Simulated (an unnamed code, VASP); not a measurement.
# Timings for Sr2TiGeO6: PBE, HSE06 and more

The system is a crystal of composition Sr2TiGeO6. A run at the HSE06 level (10 atoms, 4×4×2 k mesh) needed 47 s in the unnamed code, on one NVIDIA H100 GPU and 2 threads of an AMD EPYC 7R13 (Zen 3).

Cell: 10 atoms, space group P4/mmm, edges of 3.871, 3.871 and 7.657 Å, angles of 90°, 11.47 Å³ per atom. Single points with forces, stress and bands on a path, computed with the unnamed code. Settings: no spin polarisation.

| Method | Basis | k mesh | Gap (eV) | Pressure (GPa) | Largest force (eV/Å) | Wall time | Hardware | Notes |
| --- | --- | --- | --- | --- | --- | --- | --- | --- |
| PBE | PAW, 420 eV | 6×6×4 | 1.83 | 5.4 | 0.235 | 11 s | 2 threads, AMD EPYC 7R13 (Zen 3) | also fields on a grid |
| r²SCAN | PAW, 500 eV | 6×6×4 | 2.21 | 0.0 | 0.000 | 14 s | 2 threads, AMD EPYC 7R13 (Zen 3) | also fields on a grid |
| HSE06 | PAW, 420 eV | 4×4×2 | 3.32 | −1.4 | 0.112 | 47 s | 1 × NVIDIA H100 + 2 threads, AMD EPYC 7R13 (Zen 3) | also fields on a grid |
| PBE0 | PAW, 420 eV | 4×4×2 | 4.07 | −1.5 | 0.116 | 59 s | 1 × NVIDIA H100 + 2 threads, AMD EPYC 7R13 (Zen 3) |  |

No ratio to PBE is drawn for r²SCAN, HSE06 or PBE0, since the runs differ in hardware or settings.

Starting cell: 10 atoms, space group P4/mmm, edges of 3.911, 3.911 and 7.731 Å, angles of 90°, 11.82 Å³ per atom. Relaxations of cell and atoms, computed with VASP 6.6.1. Settings: a 6×6×4 k mesh; no spin polarisation. Each one ran with 1 MPI rank on an Intel Xeon.

| Method | Basis | Relaxed volume (Å³/atom) | Gap (eV) |
| --- | --- | --- | --- |
| PBEsol | PAW (Ge_d, O, Sr_sv, Ti_sv), 600 eV | 11.43 | 1.78 |
| r²SCAN | PAW (Ge_d, O, Sr_sv, Ti_sv), 660 eV | 11.52 | 2.22 |

Each step of the r²SCAN (VASP) run was launched with `mpirun -np 1 vasp_std > vasp.out`.

Each time is the wall time of a single run on a shared host, where other jobs can slow it. Other jobs may have used the GPU too. The times of the unnamed code are those of a development build of December 2026. Gaps are read on the k mesh, which can miss the band edges. Results belong to these settings; their convergence is not shown here.
